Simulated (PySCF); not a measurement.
# C6H8ClFO at 3 levels of theory: results, times and hardware

C6H8ClFO (SMILES CC1COC=C(Cl)C1F) has 17 atoms, and is taken here as neutral and with spin multiplicity 1. An NMR calculation at the PBE0/pcSseg-1 level (200 basis functions) finished in 28 s in PySCF, on 1 thread of an Arm Neoverse V2. Every run below took under five minutes.

Neighbour distances include: C–Cl 1.73 Å, C–F 1.39 Å, C–O 1.34 to 1.42 Å, C–C 1.33 to 1.53 Å. NMR calculations, computed with PySCF 2.14.0 (with in-house routines). Settings: density fitting. Each run used 1 thread of an Arm Neoverse V2.

| Method | Basis | Mean C shielding (ppm) | Mean H shielding (ppm) | HOMO–LUMO gap (eV) | Wall time | Notes |
| --- | --- | --- | --- | --- | --- | --- |
| PBE | def2-SVPD (257 functions) | 115.2 | 28.60 | 4.41 | 59 s | also field gradients and a triplet excitation |
| CAM-B3LYP | STO-3G (57 functions) | 171.1 | 30.79 | 9.91 | 7.5 s |  |
| PBE0 | pcSseg-1 (200 functions) | 106.2 | 28.64 | 6.69 | 28 s | also field gradients |

No ratio to PBE/def2-SVPD is drawn for CAM-B3LYP/STO-3G or PBE0/pcSseg-1, since the runs differ in settings.

Each time is the wall time of a single run on a host shared with other jobs, which makes it rough. Results belong to these settings; their convergence is not shown here.
